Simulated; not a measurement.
# How long does CCSDT(Q) take for Si3?

Si3 has 3 atoms, and is taken here as neutral and with spin multiplicity 3, which need not be its ground state. A run at the CCSDT(Q)/cc-pVTZ level (102 basis functions) took 56 s, on one NVIDIA H100 GPU and 2 threads of an AMD EPYC 7R13 (Zen 3).

Neighbour distances: Si–Si 2.17 to 2.75 Å. Single points, run with an electronic-structure code. Settings: cc-pVTZ (102 functions).

| Method | Energy (hartree) | Correlation energy (hartree) | Wall time | Hardware | Notes |
| --- | --- | --- | --- | --- | --- |
| PBE | −867.94285 | – | 4.8 s | 1 × NVIDIA H100 + 2 threads, AMD EPYC 7R13 (Zen 3) | unrestricted |
| r²SCAN | −868.29459 | – | 4.9 s | 1 × NVIDIA H100 + 2 threads, AMD EPYC 7R13 (Zen 3) | unrestricted |
| HF | −866.68467 | – | 23 s | 1 thread, AMD EPYC 7R13 (Zen 3) | unrestricted |
| B3LYP | −868.42187 | – | 1.6 s | 1 × NVIDIA H100 + 2 threads, AMD EPYC 7R13 (Zen 3) | unrestricted |
| PBE0 | −868.00925 | – | 5.0 s | 1 × NVIDIA H100 + 2 threads, AMD EPYC 7R13 (Zen 3) | unrestricted |
| ωB97M-V | −868.31018 | – | 6.0 s | 1 × NVIDIA H100 + 2 threads, AMD EPYC 7R13 (Zen 3) | unrestricted |
| B2PLYP | −868.01310 | – | 13 s | 1 × NVIDIA H100 + 2 threads, AMD EPYC 7R13 (Zen 3) | 15 frozen orbitals; unrestricted |
| RPA@PBE | −867.18686 | −0.53589 | 19 s | 1 × NVIDIA H100 + 2 threads, AMD EPYC 7R13 (Zen 3) | 15 frozen orbitals; unrestricted |
| CCSD(T) | −867.02983 | −0.35653 | 40 s | 1 × NVIDIA H100 + 2 threads, AMD EPYC 7R13 (Zen 3) | 15 frozen orbitals; restricted open-shell |
| CCSDT(Q) | −867.03424 | −0.36094 | 56 s | 1 × NVIDIA H100 + 2 threads, AMD EPYC 7R13 (Zen 3) | 15 frozen orbitals; restricted open-shell |

No ratio to PBE is drawn for the higher levels, because of different settings or searches for a lower state. ⟨S²⟩ of the unrestricted determinant reaches 2.32, against 2.00 for a pure spin state. CCSDT(Q) lies 4.41 millihartree below CCSD(T).

Another geometry was used too. Neighbour distances: Si–Si 2.29 Å. Single points, computed with an electronic-structure code. Settings: def2-TZVP (111 functions); unrestricted; no search from other starts; started from an earlier run. Hardware for each run: 2 threads of an Arm Neoverse V2.

| Method | Energy (hartree) | Correlation energy (hartree) | Wall time | Notes |
| --- | --- | --- | --- | --- |
| PBE-D4 | −867.96421 | – | 1.3 s |  |
| MP2 | −866.98448 | −0.28847 | 1.1 s | 15 frozen orbitals |

No cost ratio is given, because of a start from an earlier run.

The CCSDT(Q)/cc-pVTZ run was launched with `dft run in.yaml --threads 2 --pin off --events-out ev --progress --plain --max-ram 23808MiB --backend cuda --devices 0, --max-vram 18GiB`.

Times are wall-clock times, each measured once on a host shared with other jobs, which makes it rough. Other jobs may have used the GPU too. The program was a development build of December 2026, and later builds may differ in speed. Unless noted, its times include a search for a lower state from other starts. The results hold for the settings shown, and need not be converged.
